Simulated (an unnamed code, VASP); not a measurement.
The cost of calculations on InAl2As3

The system is a crystal of composition InAl2As3. A run at the HSE06 level (6 atoms, 4×4×4 k mesh) finished in 2.5 min in the unnamed code, on 4 threads of an Arm Neoverse V2.

Cell: 6 atoms, space group Imm2, edges of 7.119 Å, angles of 146.5°, 60° and 131.7°, 24.55 Å³ per atom. Single points with forces, stress and bands on a path, computed with the unnamed code. Settings: no spin polarisation. Hardware for each run: 4 threads of an Arm Neoverse V2.

Method  Basis        k mesh  Gap (eV)  Pressure (GPa)  Largest force (eV/Å)  Wall time  Notes
PBE     PAW, 420 eV  8×8×8   1.08      1.9             0.051                 22 s       also fields on a grid
r²SCAN  PAW, 500 eV  8×8×8   1.62      0.0             0.003                 35 s       also fields on a grid
HSE06   PAW, 420 eV  4×4×4   1.90      0.1             0.027                 2.5 min
PBE0    PAW, 420 eV  4×4×4   2.52      0.0             0.036                 2.7 min

No ratio to PBE is drawn for r²SCAN, HSE06 or PBE0, since the runs differ in settings.

The cell is the same as above. Single points with forces and stress, computed with VASP 6.6.1. Settings: no spin polarisation.

Method  Basis                       k mesh  Gap (eV)  Pressure (GPa)  Largest force (eV/Å)  Notes
PBE     PAW (Al, As, In_d), 520 eV  8×8×8   1.08      2.1             0.047
r²SCAN  PAW (Al, As, In_d), 550 eV  6×6×6   1.62      0.0             0.015                 also fields on a grid
HSE06   PAW (Al, As, In_d), 520 eV  4×4×4   1.89      −0.1            0.022                 PRECFOCK = Fast

Starting cell: 6 atoms, space group Imm2, edges of 7.187 Å, angles of 146.5°, 60.1° and 131.7°, 25.28 Å³ per atom. Relaxation of cell and atoms, run with the unnamed code. Further output: fields on a grid. Settings: plane waves to 500 eV with PAW; an 8×8×8 k mesh; no spin polarisation. r²SCAN took 1.8 min on 4 threads of an Arm Neoverse V2. Result: relaxed volume 24.55 Å³/atom, gap 1.62 eV.

The HSE06 (unnamed code) run was launched with:
    dft run input.yaml --threads 4 --pin off --max-ram 6451MiB --backend cpu --events-out ev --progress --plain --runs-dir out

Times are wall-clock times, each measured once on a host shared with other jobs, which makes it rough. The unnamed code was a development build of December 2026, and later builds may differ in speed. Gaps are read on the k mesh, which can miss the band edges. The results hold for the settings shown, and need not be converged.
